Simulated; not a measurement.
What r²SCAN and CCSD(T) cost for C4H6F3NS

C4H6F3NS (SMILES NC(=S)CC(F)(F)CF) has 15 atoms, and is taken here as neutral and with spin multiplicity 1. A run at the CCSD(T)/def2-SVP level (160 basis functions) finished in 85 s, on 4 threads of an Arm Neoverse V1.

Neighbour distances include: C–S 1.64 Å, C–F 1.35 to 1.38 Å, C–N 1.34 Å, C–C 1.51 to 1.52 Å. Single points, computed with an electronic-structure code. Hardware for each run: 4 threads of an Arm Neoverse V1.

Method   Basis                       Energy (hartree)  Correlation energy (hartree)  Wall time  Notes
MP2      def2-TZVPP (374 functions)  −907.26789        −1.77956                      16 s       13 frozen orbitals
CCSD(T)  def2-SVP (160 functions)    −906.22251        −1.48271                      85 s       13 frozen orbitals

No cost ratio is given, since the runs differ in settings.

Another geometry was used too. Neighbour distances include: C–S 1.63 Å, C–F 1.36 to 1.37 Å, C–N 1.34 Å, C–C 1.51 to 1.53 Å. Single point, run with an electronic-structure code. Settings: def2-SVP (160 functions); no search from other starts. r²SCAN-D4 took 2.7 s on 4 threads of an Arm Neoverse V1. Result: energy −907.73622 hartree.

The CCSD(T)/def2-SVP run was launched with:
    dft run input.yaml --threads 4 --pin off --max-ram 7830MiB --events-out events.jsonl --progress --plain --runs-dir runs

Times are wall-clock times, each measured once on a shared host, where other jobs can slow it. The times of the program are those of a development build of December 2026. Unless noted, its times include a search for a lower state from other starts. The results hold for the settings shown, and need not be converged.
